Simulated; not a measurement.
# CH4Cl2O3W: results and run times by method

CH4Cl2O3W (SMILES C[O][W](=[O])([OH])([Cl])[Cl]) has 11 atoms, and is taken here as neutral and with spin multiplicity 1. A run at the CCSD(T)/def2-TZVPP level (320 basis functions) needed 13 s, on one NVIDIA H100 GPU and 4 threads of an AMD EPYC 7R13 (Zen 3).

Neighbour distances include: W–Cl 2.31 to 2.33 Å, W–O 1.68 to 1.90 Å, C–O 1.40 Å, O–H 0.96 Å. Single points, run with an electronic-structure code. Settings: core potential.

| Method | Basis | Energy (hartree) | Correlation energy (hartree) | HOMO–LUMO gap (eV) | Dipole (D) | Wall time | Hardware | Notes |
| --- | --- | --- | --- | --- | --- | --- | --- | --- |
| LDA | def2-TZVPP (320 functions) | −1249.04578 | – | 3.09 | – | 8.5 s | 1 × NVIDIA H100 + 4 threads, AMD EPYC 7R13 (Zen 3) |  |
| BLYP-D4 | def2-TZVPP (320 functions) | −1254.04352 | – | 3.09 | – | 6.5 s | 1 × NVIDIA H100 + 4 threads, AMD EPYC 7R13 (Zen 3) |  |
| B97M-V | def2-TZVPP (320 functions) | −1253.77345 | – | 3.62 | – | 5.5 s | 1 × NVIDIA H100 + 4 threads, AMD EPYC 7R13 (Zen 3) |  |
| r²SCAN-D4 | def2-TZVPP (320 functions) | −1253.93588 | – | 3.50 | 3.80 | 7.5 s | 1 × NVIDIA H100 + 4 threads, AMD EPYC 7R13 (Zen 3) | also forces |
| CAM-B3LYP-D4 | def2-TZVPP (320 functions) | −1253.95836 | – | 7.60 | – | 6.0 s | 1 × NVIDIA H100 + 4 threads, AMD EPYC 7R13 (Zen 3) |  |
| HSE06-D4 | def2-TZVPP (320 functions) | −1253.44703 | – | 4.43 | – | 8.5 s | 1 × NVIDIA H100 + 4 threads, AMD EPYC 7R13 (Zen 3) |  |
| PBE0-D4 | def2-TZVPP (320 functions) | −1253.47537 | – | 5.20 | – | 4.6 s | 1 × NVIDIA H100 + 4 threads, AMD EPYC 7R13 (Zen 3) |  |
| PBE-QIDH | def2-TZVPP (320 functions) | −1253.16687 | – | – | – | 9.5 s | 1 × NVIDIA H100 + 4 threads, AMD EPYC 7R13 (Zen 3) | 14 frozen orbitals |
| MP2 | def2-QZVPP (569 functions) | −1252.50850 | −1.96544 | – | – | 4.9 s | 1 × NVIDIA H100 + 4 threads, AMD EPYC 7R13 (Zen 3) | 14 frozen orbitals |
| RPA@PBE0 | def2-SVP (144 functions) | −1251.57485 | −1.80969 | – | – | 5.0 s | 4 threads, AMD EPYC 7R13 (Zen 3) | 14 frozen orbitals |
| CCSD(T) | def2-TZVPP (320 functions) | −1252.37097 | −1.86689 | – | – | 13 s | 1 × NVIDIA H100 + 4 threads, AMD EPYC 7R13 (Zen 3) | 14 frozen orbitals |

No ratio to LDA/def2-TZVPP is drawn for the higher levels, because of different hardware or settings or a GPU on a shared host.

The CCSD(T)/def2-TZVPP run was launched with `dft run in.yaml --threads 4 --pin off --events-out ev --progress --plain --max-ram 66560MiB --backend cuda --devices 0, --max-vram 37GiB`.

Times are wall-clock times, each measured once on a shared host, where other jobs can slow it. Other jobs may have used the GPU too. The program was a development build of December 2026, and later builds may differ in speed. Unless noted, its times include a search for a lower state from other starts. The results hold for the settings shown, and need not be converged.
